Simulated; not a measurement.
# The cost of calculations on Zr7BO15

The system is a supercell of composition Zr7BO15 with a charge of −1 per cell. A run at the HSE06 level (23 atoms, 1×1×1 shifted k mesh) took 11 s, on 8 threads of an Intel Xeon Platinum 8259CL (Cascade Lake), building on an earlier run. Every run below took under a minute.

Cell: 23 atoms, edges of 7.358 Å, angles of 121°, 121° and 88.2°, 12.05 Å³ per atom. Single points with forces, run with an electronic-structure code. Settings: a 1×1×1 shifted k mesh; no spin polarisation. Hardware for each run: 8 threads of an Intel Xeon Platinum 8259CL (Cascade Lake).
- PBE (plane waves to 550 eV with PAW (an earlier set)): 2.5 s; gap 1.12 eV, largest force 0.036 eV/Å
- r²SCAN (plane waves to 500 eV with PAW (an earlier set)): 3.3 s; gap 1.22 eV, largest force 0.293 eV/Å
- HSE06 (plane waves to 420 eV with PAW (an earlier set); started from an earlier run; also populations and analysis of states): 11 s; gap 1.82 eV, largest force 0.436 eV/Å

No ratio to PBE is drawn for r²SCAN or HSE06, since the runs differ in settings. At one k point in this cell, the results of HSE06 may be off.

The HSE06 run was launched with `dft run input.yaml --threads 8 --pin off --max-ram 18841MiB --backend cpu --events-out ev --progress --plain --runs-dir out`.

Times are wall-clock times, each measured once on a shared host, where other jobs can slow it. The program was a development build of December 2026, and later builds may differ in speed. Gaps lie between the cell's highest filled and lowest empty level on the k mesh. The 1×1×1 mesh is coarse, and a denser one would cost more. The results hold for the settings shown, and need not be converged.
